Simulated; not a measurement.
C2HGeO at 3 levels of theory: results, times and hardware

C2HGeO has 5 atoms, and is taken here as neutral and with spin multiplicity 2. A run at the CCSD(T)/def2-SVP level (79 basis functions) needed 26 s, on 1 thread of an Arm Neoverse V1.

Neighbour distances include: Ge–O 2.30 Å, Ge–C 1.88 to 2.34 Å, C–O 1.24 Å, C–C 1.41 Å. Single points, run with an electronic-structure code. Settings: unrestricted. Each run used 1 thread of an Arm Neoverse V1.

Method   Basis                       Energy (hartree)  Correlation energy (hartree)  Wall time  Notes
MP2      def2-TZVPP (155 functions)  −2227.24213       −0.74094                      17 s       12 frozen orbitals
CCSD(T)  def2-SVP (79 functions)     −2226.71824       −0.66361                      26 s       12 frozen orbitals

No cost ratio is given, since the runs differ in settings.

Another geometry was used too. Neighbour distances include: Ge–O 1.98 Å, Ge–C 2.04 to 2.18 Å, C–O 1.29 Å, C–C 1.32 Å. Single point, run with an electronic-structure code. Settings: def2-SVP (79 functions); unrestricted; no search from other starts. r²SCAN-D4 took 5.1 s on 1 thread of an Arm Neoverse V1. Result: energy −2228.46303 hartree.

The CCSD(T)/def2-SVP run was launched with:
    dft run input.yaml --threads 1 --pin off --max-ram 2610MiB --events-out events.jsonl --progress --plain --runs-dir runs

Times are wall-clock times, each measured once on a host shared with other jobs, which makes it rough. The program was a development build of December 2026, and later builds may differ in speed. Unless noted, its times include a search for a lower state from other starts. Results belong to these settings; their convergence is not shown here.
